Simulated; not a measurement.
# The cost of calculations on C5H5BN2

C5H5BN2 (SMILES Bn1ccnc1C#C) has 13 atoms, and is taken here as neutral and with spin multiplicity 1. A run at the CCSD(T)/def2-SVP level (137 basis functions) took 21 s, on 2 threads of an Intel Xeon 6975P-C (Granite Rapids). Every run below took under a minute.

Neighbour distances include: C–N 1.31 to 1.40 Å, C–C 1.21 to 1.42 Å, B–N 1.43 Å, C–H 1.07 to 1.09 Å. Single points, computed with an electronic-structure code. Hardware for each run: 2 threads of an Intel Xeon 6975P-C (Granite Rapids).

| Method | Basis | Energy (hartree) | Correlation energy (hartree) | Wall time | Notes |
| --- | --- | --- | --- | --- | --- |
| MP2 | def2-TZVPP (318 functions) | −327.15790 | −1.26239 | 11 s | 8 frozen orbitals |
| CCSD(T) | def2-SVP (137 functions) | −326.65702 | −1.12490 | 21 s | 8 frozen orbitals |

No ratio is drawn from the two times, since the runs differ in settings.

Another geometry was used too. Neighbour distances include: C–N 1.30 to 1.39 Å, C–C 1.20 to 1.40 Å, B–N 1.41 Å, C–H 1.05 to 1.07 Å. Single point, run with an electronic-structure code. Settings: def2-SVP (137 functions); no search from other starts. r²SCAN-D4 took 1.6 s on 2 threads of an Intel Xeon 6975P-C (Granite Rapids). Result: energy −327.39472 hartree, HOMO–LUMO gap 3.38 eV.

The CCSD(T)/def2-SVP run was launched with `dft run input.yaml --threads 2 --pin off --max-ram 5220MiB --events-out events.jsonl --progress --plain --runs-dir runs`.

Each time is the wall time of a single run on a shared host, where other jobs can slow it. The times of the program are those of a development build of December 2026. Unless noted, its times include a search for a lower state from other starts. Results belong to these settings; their convergence is not shown here.
